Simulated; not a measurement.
C10: results and run times by method

C10 has 10 atoms, and is taken here as neutral and with spin multiplicity 1. A run at the CCSD(T)/def2-SVP level (140 basis functions) took 39 s, on 4 threads of an Arm Neoverse V2, building on an earlier run. Every run below took under a minute.

Neighbour distances: C–C 1.29 to 1.65 Å. Single points, computed with an electronic-structure code. Settings: no search from other starts; started from an earlier run. Each one ran with 4 threads of an Arm Neoverse V2.

Method     Basis                      Energy (hartree)  Correlation energy (hartree)  HOMO–LUMO gap (eV)  Wall time  Notes
BLYP-D4    def2-TZVP (310 functions)  −380.67266        –                             1.79                3.9 s
PBE-D4     def2-TZVP (310 functions)  −380.29579        –                             1.78                4.8 s      also forces
r²SCAN-D4  def2-TZVP (310 functions)  −380.52376        –                             2.02                7.0 s
LC-ωPBE    def2-TZVP (310 functions)  −380.32991        –                             7.39                5.5 s
PBE0-D4    def2-TZVP (310 functions)  −380.26364        –                             3.41                8.0 s
CCSD(T)    def2-SVP (140 functions)   −379.19372        −1.37243                      –                   39 s       10 frozen orbitals

No ratio to PBE-D4/def2-TZVP is drawn for the higher levels, since the runs differ in settings.

The CCSD(T)/def2-SVP run was launched with:
    dft run in.yaml --threads 4 --pin off --events-out ev --progress --plain --max-ram 8704MiB

Each time is the wall time of a single run on a host shared with other jobs, which makes it rough. The times of the program are those of a development build of December 2026. Results belong to these settings; their convergence is not shown here.
